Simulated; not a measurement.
# The cost of calculations on C4H4N2S

C4H4N2S (SMILES C=Cc1cnns1) has 11 atoms, and is taken here as neutral and with spin multiplicity 1. A run at the r²SCAN-D4/def2-SVP level (122 basis functions) needed 2.1 s, on 2 threads of an Intel Xeon at 2.7 GHz.

Neighbour distances include: N–S 1.66 Å, C–S 1.73 Å, N–N 1.26 Å, C–N 1.33 Å. Single points, computed with an electronic-structure code. Each one ran with 2 threads of an Intel Xeon at 2.7 GHz.
- r²SCAN-D4 (def2-SVP, 122 functions; no search from other starts): 2.1 s; energy −661.96287 hartree
- HF (STO-3G, 43 functions): 0.33 s; energy −652.51012 hartree

No cost ratio is given, since the runs differ in settings.

The r²SCAN-D4/def2-SVP run was launched with `dft run input.yaml --threads 2 --pin off --max-ram 4350MiB --events-out events.jsonl --progress --plain --runs-dir runs`.

Each time is the wall time of a single run on a host shared with other jobs, which makes it rough. The times of the program are those of a development build of December 2026. Unless noted, its times include a search for a lower state from other starts. Results belong to these settings; their convergence is not shown here.
